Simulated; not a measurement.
# C5H3: results and run times by method

C5H3 (SMILES [C]#CC#CC) has 8 atoms, and is taken here as neutral and with spin multiplicity 2. A run at the PBE0/def2-TZVPD level (211 basis functions) needed 3.4 min, on 2 threads of an Arm Neoverse V2.

Neighbour distances: C–C 1.21 to 1.44 Å, C–H 1.09 Å. Single points, run with an electronic-structure code. Settings: unrestricted. Hardware for each run: 2 threads of an Intel Xeon at 2.5 GHz (Skylake/Cascade Lake).

| Method | Basis | Energy (hartree) | Wall time | Notes |
| --- | --- | --- | --- | --- |
| r²SCAN-D4 | def2-SVP (85 functions) | −191.83258 | 5.1 s | no search from other starts |
| HF | STO-3G (28 functions) | −188.53792 | 1.2 s |  |

No ratio is drawn from the two times, since the runs differ in settings. ⟨S²⟩ of the unrestricted determinant reaches 1.98, against 0.75 for a pure spin state.

Another geometry was used too. Neighbour distances: C–C 1.23 to 1.46 Å, C–H 1.11 Å. Single point, computed with an electronic-structure code. Settings: def2-TZVPD (211 functions); unrestricted. PBE0 took 3.4 min on 2 threads of an Arm Neoverse V2. Result: energy −191.92272 hartree.

The PBE0/def2-TZVPD run was launched with `dft run input.yaml --threads 2 --pin off --max-ram 4350MiB --events-out events.jsonl --progress --plain --runs-dir runs`.

Times are wall-clock times, each measured once on a host shared with other jobs, which makes it rough. The times of the program are those of a development build of December 2026. Unless noted, its times include a search for a lower state from other starts. The results hold for the settings shown, and need not be converged.
